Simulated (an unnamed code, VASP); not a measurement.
# How long does r²SCAN take for WS2?

The system is a crystal of composition WS2. A relaxation of cell and atoms at the r²SCAN+rVV10 level (6 atoms, 6×6×6 k mesh) finished in 95 min in VASP, with 1 MPI rank on an Intel Xeon.

Starting cell: 6 atoms, space group I-42d, edges of 5.979 Å, angles of 128.7°, 128.7° and 75.5°, 21.13 Å³ per atom. Relaxation of cell and atoms, computed with VASP 6.6.1. Settings: plane waves to 550 eV with PAW (S, W_sv); a 6×6×6 k mesh; no spin polarisation. r²SCAN+rVV10 took 95 min with 1 MPI rank on an Intel Xeon. Result: relaxed volume 22.19 Å³/atom, no gap.

The time of r²SCAN+rVV10 includes a first relaxation with PBE, which took 12 min.

Starting cell: 6 atoms, space group I-42d, edges of 5.483 Å, angles of 121.4°, 121.4° and 87.6°, 18.99 Å³ per atom. Relaxation of cell and atoms, computed with the unnamed code. Settings: plane waves to 420 eV with PAW; a 6×6×6 k mesh; no spin polarisation; PBEsol. Result: relaxed volume 21.13 Å³/atom, no gap.

Each step of the r²SCAN+rVV10 run was launched with `mpirun -np 1 vasp_std > vasp.out`.

Times are wall-clock times, each measured once on a host shared with other jobs, which makes it rough. The unnamed code was a development build of December 2026. The results hold for the settings shown, and need not be converged.
